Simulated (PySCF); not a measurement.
# Timings for CNTl: HF, CAM-B3LYP and more

CNTl has 3 atoms, and is taken here with a charge of +2 and with spin multiplicity 1. A run at the CAM-B3LYP level (54 basis functions) needed 1.1 s in PySCF, on 2 threads of an Arm Neoverse V2, building on an earlier run.

Neighbour distances: Tl–N 2.36 Å, C–N 1.19 Å. Single points with forces, run with PySCF 2.14.0. Settings: Tl def2-SVP with ECP60, N def2-SVP, C def2-SVP (54 functions); density fitting; started from an earlier run. Each run used 2 threads of an Arm Neoverse V2.
- HF: 0.40 s; energy −262.75191 hartree, HOMO–LUMO gap 6.27 eV
- CAM-B3LYP: 1.1 s; energy −264.18427 hartree, HOMO–LUMO gap 4.19 eV
- TPSSh: 1.1 s; energy −264.25466 hartree, HOMO–LUMO gap 1.78 eV
- ωB97X: 1.1 s; energy −264.27133 hartree, HOMO–LUMO gap 5.74 eV

No ratio to HF is drawn for CAM-B3LYP, TPSSh or ωB97X, because of a start from an earlier run.

The CAM-B3LYP run was launched with `OMP_NUM_THREADS=2 python run.py`.

Times are wall-clock times, each measured once on a host shared with other jobs, which makes it rough. Results belong to these settings; their convergence is not shown here.
